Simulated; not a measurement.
# How long does r²SCAN take for Pt36CH4?

The system is a slab of composition Pt36CH4. A run at the r²SCAN level (41 atoms, 4×4×1 k mesh) needed 6.5 s, on one NVIDIA H100 GPU and 4 threads of an AMD EPYC 7R13 (Zen 3). Every run below took under ten seconds.

Cell: 41 atoms, edges of 8.316, 8.316 and 23.290 Å, angles of 90°, 90° and 60°. Single points with forces, computed with an electronic-structure code. Settings: a 4×4×1 k mesh; no spin polarisation. Each one ran with one NVIDIA H100 GPU and 4 threads of an AMD EPYC 7R13 (Zen 3).

| Method | Basis | Gap (eV) | Largest force (eV/Å) | Wall time |
| --- | --- | --- | --- | --- |
| PBE | PAW, 420 eV | none | 0.466 | 4.8 s |
| PBEsol | PAW, 420 eV | none | 0.246 | 4.5 s |
| r²SCAN | PAW, 500 eV | none | 0.260 | 6.5 s |

No ratio to PBE is drawn for r²SCAN, since the runs differ in settings.

Times are wall-clock times, each measured once on a shared host, where other jobs can slow it. Other jobs may have used the GPU too. The times of the program are those of a development build of December 2026. Results belong to these settings; their convergence is not shown here.
